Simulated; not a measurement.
# C4H4BClO at 3 levels of theory: results, times and hardware

C4H4BClO (SMILES OB1C=CC=C1Cl) has 11 atoms, and is taken here as neutral and with spin multiplicity 1. A run at the CCSD(T)/def2-SVP level (122 basis functions) finished in 36 s, on 2 threads of an AMD EPYC 7R43 (Zen 3). Every run below took under a minute.

Neighbour distances include: C–Cl 1.73 Å, B–O 1.35 Å, C–C 1.35 to 1.51 Å, B–C 1.58 to 1.60 Å. Single points, computed with an electronic-structure code. Each one ran with 2 threads of an AMD EPYC 7R43 (Zen 3).

| Method | Basis | Energy (hartree) | Correlation energy (hartree) | Wall time | Notes |
| --- | --- | --- | --- | --- | --- |
| MP2 | def2-TZVPP (284 functions) | −714.11002 | −1.13984 | 20 s | 11 frozen orbitals |
| CCSD(T) | def2-SVP (122 functions) | −713.51920 | −0.99467 | 36 s | 11 frozen orbitals |

No cost ratio is given, since the runs differ in settings.

Another geometry was used too. Neighbour distances include: C–Cl 1.72 Å, B–O 1.32 Å, C–C 1.34 to 1.47 Å, B–C 1.58 to 1.61 Å. Single point, run with an electronic-structure code. Settings: def2-SVP (122 functions); no search from other starts. r²SCAN-D4 took 4.5 s on 2 threads of an AMD EPYC 7R43 (Zen 3). Result: energy −714.60972 hartree, HOMO–LUMO gap 2.31 eV.

The CCSD(T)/def2-SVP run was launched with `dft run input.yaml --threads 2 --pin off --max-ram 5220MiB --events-out events.jsonl --progress --plain --runs-dir runs`.

Times are wall-clock times, each measured once on a shared host, where other jobs can slow it. The program was a development build of December 2026, and later builds may differ in speed. Unless noted, its times include a search for a lower state from other starts. The results hold for the settings shown, and need not be converged.
